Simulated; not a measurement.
# Timings for CH3AlSi: PBE, CCSD(T) and more

CH3AlSi (SMILES [AlH2][C]#[SiH]) has 6 atoms, and is taken here as neutral and with spin multiplicity 1. A run at the CCSD(T)/def2-TZVPP level (157 basis functions) took 12 s, on 2 threads of an Intel Xeon Platinum 8488C (Sapphire Rapids).

Neighbour distances: Si–C 1.65 Å, Al–C 1.90 Å, Si–H 1.49 Å, Al–H 1.58 to 1.59 Å. Single points, computed with an electronic-structure code. Settings: def2-TZVPP (157 functions). Each one ran with 2 threads of an Intel Xeon Platinum 8488C (Sapphire Rapids).
- PBE-D4: 1.1 s; energy −571.38036 hartree
- r²SCAN-D4: 1.8 s; energy −571.63565 hartree
- B3LYP-D4: 1.4 s; energy −571.77118 hartree
- PBE0-D4: 1.4 s; energy −571.42412 hartree, HOMO–LUMO gap 4.03 eV
- ωB97M-V: 4.1 s; energy −571.65205 hartree
- CCSD(T) (11 frozen orbitals): 12 s; energy −570.74852 hartree, correlation energy −0.40799 hartree

On like hardware and at like settings, r²SCAN-D4 took about 1.7 times as long as PBE-D4, ωB97M-V about 3.9 times and CCSD(T) about 11 times.

The CCSD(T) run was launched with `dft run in.yaml --threads 2 --pin off --events-out ev --progress --plain --max-ram 4352MiB`.

Times are wall-clock times, each measured once on a host shared with other jobs, which makes it rough. The program was a development build of December 2026, and later builds may differ in speed. Unless noted, its times include a search for a lower state from other starts. The results hold for the settings shown, and need not be converged.
